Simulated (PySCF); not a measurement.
# C3H5BO2: results and run times by method

C3H5BO2 (SMILES OB(O)C1=CC1) has 11 atoms, and is taken here as neutral and with spin multiplicity 1. An NMR calculation at the B3LYP/pcSseg-2 level (286 basis functions) needed 46 s in PySCF, on 1 thread of an Arm Neoverse V1. Every run below took under a minute.

Neighbour distances include: B–O 1.36 Å, C–C 1.31 to 1.51 Å, B–C 1.55 Å, O–H 0.96 Å. NMR calculations, computed with PySCF 2.14.0 (with in-house routines). Settings: pcSseg-2 (286 functions); density fitting.
- KT3: 53 s on 1 thread of an Arm Neoverse V1; mean C shielding 97.7 ppm, mean H shielding 28.20 ppm, HOMO–LUMO gap 4.25 eV
- PBE: 49 s on 1 thread of an Arm Neoverse V1; mean C shielding 89.0 ppm, mean H shielding 27.96 ppm, HOMO–LUMO gap 4.14 eV
- B3LYP: 46 s on 1 thread of an Arm Neoverse V1; mean C shielding 87.9 ppm, mean H shielding 28.14 ppm, HOMO–LUMO gap 5.81 eV
- PBE0: 30 s on 1 thread of an Arm Neoverse V2; mean C shielding 92.5 ppm, mean H shielding 27.97 ppm, HOMO–LUMO gap 6.23 eV

At the same numerical settings on the same kind of machine, B3LYP took about as long as PBE. No ratio to PBE is drawn for PBE0, since the runs differ in hardware.

Times are wall-clock times, each measured once on a host shared with other jobs, which makes it rough. Results belong to these settings; their convergence is not shown here.
